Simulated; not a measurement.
# Timings for C2H8BO: HF and r²SCAN

C2H8BO (SMILES CBC[OH2+]) has 12 atoms, and is taken here with a charge of +1 and with spin multiplicity 1. A run at the r²SCAN-D4/def2-SVP level (96 basis functions) finished in 1.3 s, on 2 threads of an Arm Neoverse V2. Every run below took under ten seconds.

Neighbour distances include: C–O 1.50 Å, B–C 1.54 to 1.58 Å, O–H 0.98 Å, C–H 1.09 Å. Single points, computed with an electronic-structure code. Each one ran with 2 threads of an Arm Neoverse V2.

| Method | Basis | Energy (hartree) | Wall time | Notes |
| --- | --- | --- | --- | --- |
| r²SCAN-D4 | def2-SVP (96 functions) | −180.54364 | 1.3 s | no search from other starts |
| HF | STO-3G (28 functions) | −177.48080 | 0.10 s |  |

No ratio is drawn from the two times, since the runs differ in settings.

The r²SCAN-D4/def2-SVP run was launched with `dft run input.yaml --threads 2 --pin off --max-ram 4350MiB --events-out events.jsonl --progress --plain --runs-dir runs`.

Each time is the wall time of a single run on a host shared with other jobs, which makes it rough. The program was a development build of December 2026, and later builds may differ in speed. Unless noted, its times include a search for a lower state from other starts. The results hold for the settings shown, and need not be converged.
